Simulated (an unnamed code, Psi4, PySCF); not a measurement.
# C3H4N2: results and run times by method

C3H4N2 (SMILES c1c[nH]cn1) has 9 atoms, and is taken here as neutral and with spin multiplicity 1. A run at the CCSD(T)/def2-TZVPP level (211 basis functions) took 42 s in the unnamed code, on 4 threads of an Intel Xeon Platinum 8259CL (Cascade Lake).

Neighbour distances: C–N 1.31 to 1.37 Å, C–C 1.37 Å, N–H 1.00 Å, C–H 1.08 Å. Single points, computed with the unnamed code.

| Method | Basis | Energy (hartree) | Correlation energy (hartree) | HOMO–LUMO gap (eV) | Dipole (D) | Wall time | Hardware | Notes |
| --- | --- | --- | --- | --- | --- | --- | --- | --- |
| BLYP-D4 | def2-TZVPP (211 functions) | −226.24646 | – | 5.29 | – | 1.5 s | 4 threads, Intel Xeon Platinum 8259CL (Cascade Lake) |  |
| revPBE-D4 | def2-TZVPP (211 functions) | −226.27204 | – | 5.36 | – | 1.4 s | 4 threads, Intel Xeon Platinum 8259CL (Cascade Lake) |  |
| B97M-V | def2-TZVPP (211 functions) | −226.29294 | – | 5.73 | – | 4.6 s | 4 threads, Intel Xeon Platinum 8259CL (Cascade Lake) |  |
| r²SCAN-D4 | def2-TZVPP (211 functions) | −226.18177 | – | 5.71 | 3.73 | 3.0 s | 4 threads, Intel Xeon Platinum 8259CL (Cascade Lake) | also forces |
| HF | def2-SVP (90 functions) | −224.64916 | – | 13.36 | – | 3.0 s | 1 thread, Arm Neoverse V2 |  |
| BHLYP-D4 | def2-TZVPP (211 functions) | −226.17545 | – | 9.04 | – | 1.9 s | 4 threads, Intel Xeon Platinum 8259CL (Cascade Lake) |  |
| HSE06-D4 | def2-TZVPP (211 functions) | −226.03849 | – | 6.60 | – | 2.0 s | 4 threads, Intel Xeon Platinum 8259CL (Cascade Lake) |  |
| PBE0-D4 | def2-TZVPP (211 functions) | −226.05076 | – | 7.39 | – | 1.8 s | 4 threads, Intel Xeon Platinum 8259CL (Cascade Lake) |  |
| PBE-QIDH | def2-TZVPP (211 functions) | −226.00630 | – | – | – | 3.8 s | 4 threads, Intel Xeon Platinum 8259CL (Cascade Lake) | 5 frozen orbitals |
| MP2 | def2-QZVPP (405 functions) | −225.85010 | −0.93643 | – | – | 15 s | 4 threads, Intel Xeon Platinum 8259CL (Cascade Lake) | 5 frozen orbitals |
| RPA@PBE | def2-TZVPP (211 functions) | −226.21959 | −1.36123 | – | – | 3.4 s | 4 threads, Intel Xeon Platinum 8259CL (Cascade Lake) | 5 frozen orbitals |
| CCSD(T) | def2-TZVPP (211 functions) | −225.83765 | −0.93400 | – | – | 42 s | 4 threads, Intel Xeon Platinum 8259CL (Cascade Lake) | 5 frozen orbitals |

With matching settings and hardware, PBE-QIDH/def2-TZVPP took about 2.5 times as long as BLYP-D4/def2-TZVPP, RPA@PBE/def2-TZVPP about 2.2 times and CCSD(T)/def2-TZVPP about 28 times. No ratio to BLYP-D4/def2-TZVPP is drawn for r²SCAN-D4/def2-TZVPP or MP2/def2-QZVPP, since the runs differ in settings.

The geometry is the same as above. Single points, computed with Psi4 1.11. Settings: def2-SVP (90 functions).

| Method | Energy (hartree) | Correlation energy (hartree) | HOMO–LUMO gap (eV) | Dipole (D) | Notes |
| --- | --- | --- | --- | --- | --- |
| PBE | −225.78383 | – | 5.46 | 3.68 |  |
| r²SCAN | −225.92424 | – | 5.83 | 3.77 |  |
| HF | −224.64916 | – | 13.36 | 3.95 | also forces |
| B3LYP | −226.05368 | – | 7.10 | 3.74 |  |
| DSD-PBEP86 | −225.57881 | – | – | – | 5 frozen orbitals; density fitting for correlation |
| MP2 | −225.36660 | −0.71745 | – | – | 5 frozen orbitals |
| MP3 | −225.38488 | −0.73573 | – | – | 5 frozen orbitals |
| CCSD(T) | −225.42121 | −0.77205 | – | – | 5 frozen orbitals |

No ratio to PBE is drawn for the higher levels, since the runs differ in hardware or settings. MP2 gives 93 % of the correlation energy of CCSD(T).

Neighbour distances at the start: C–N 1.32 to 1.38 Å, C–C 1.39 Å, N–H 1.02 Å, C–H 1.09 to 1.10 Å. Geometry optimisations, run with the unnamed code.

| Method | Basis | Energy (hartree) | Dipole (D) | Wall time | Hardware | Notes |
| --- | --- | --- | --- | --- | --- | --- |
| PBE-D4 | def2-SVP (90 functions) | −225.79264 | 3.69 | 3.2 s | 4 threads, Intel Xeon Platinum 8375C (Ice Lake) |  |
| r²SCAN-D4 | def2-TZVPP (211 functions) | −226.18192 | 3.73 | 17 s | 4 threads, Arm Neoverse V2 |  |
| B3LYP-D4 | def2-TZVPP (211 functions) | −226.32055 | 3.73 | 14 s | 4 threads, Arm Neoverse V2 |  |
| B2PLYP | def2-TZVPP (211 functions) | −226.12225 | – | 2.4 min | 4 threads, Intel Xeon at 2.5 GHz (Skylake/Cascade Lake) | 5 frozen orbitals |

No ratio to PBE-D4/def2-SVP is drawn for r²SCAN-D4/def2-TZVPP, B3LYP-D4/def2-TZVPP or B2PLYP/def2-TZVPP, since the runs differ in hardware and settings.

Another geometry was used too. Neighbour distances: C–N 1.31 to 1.37 Å, C–C 1.37 Å, N–H 1.01 Å, C–H 1.09 Å. Single points, computed with PySCF 2.14.0 (with in-house routines). Settings: def2-TZVP (179 functions); density fitting.

| Method | Energy (hartree) | HOMO–LUMO gap (eV) | Dipole (D) |
| --- | --- | --- | --- |
| OPBE | −226.21286 | 5.36 | 3.63 |
| r²SCAN-D3(BJ) | −226.17952 | 5.65 | 3.75 |
| HF | −224.89982 | 12.09 | 3.89 |
| HSE06 | −226.06207 | 6.53 | 3.77 |

The CCSD(T)/def2-TZVPP run was launched with `dft run in.yaml --threads 4 --pin off --events-out ev --progress --plain --max-ram 10444MiB`.

Each time is the wall time of a single run on a shared host, where other jobs can slow it. The unnamed code was a development build of December 2026, and later builds may differ in speed. Unless noted, its times include a search for a lower state from other starts. Results belong to these settings; their convergence is not shown here.
